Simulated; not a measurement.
# Si2NH5Cl: results and run times by method

Si2NH5Cl (SMILES N[SiH][SiH2]Cl) has 9 atoms, and is taken here as neutral and with spin multiplicity 2. A run at the r²SCAN-D4/def2-SVP level (93 basis functions) finished in 1.8 s, on 2 threads of an Intel Xeon 6975P-C (Granite Rapids). Every run below took under ten seconds.

Neighbour distances include: Si–Cl 2.06 Å, Si–Si 2.28 Å, Si–N 1.73 Å, Si–H 1.47 Å. Single points, computed with an electronic-structure code. Settings: unrestricted. Each run used 2 threads of an Intel Xeon 6975P-C (Granite Rapids).

| Method | Basis | Energy (hartree) | Wall time | Notes |
| --- | --- | --- | --- | --- |
| r²SCAN-D4 | def2-SVP (93 functions) | −1096.48296 | 1.8 s | no search from other starts |
| HF | STO-3G (37 functions) | −1082.46504 | 0.16 s |  |

No ratio is drawn from the two times, since the runs differ in settings.

The r²SCAN-D4/def2-SVP run was launched with `dft run input.yaml --threads 2 --pin off --max-ram 4350MiB --events-out events.jsonl --progress --plain --runs-dir runs`.

Times are wall-clock times, each measured once on a host shared with other jobs, which makes it rough. The program was a development build of December 2026, and later builds may differ in speed. Unless noted, its times include a search for a lower state from other starts. Results belong to these settings; their convergence is not shown here.
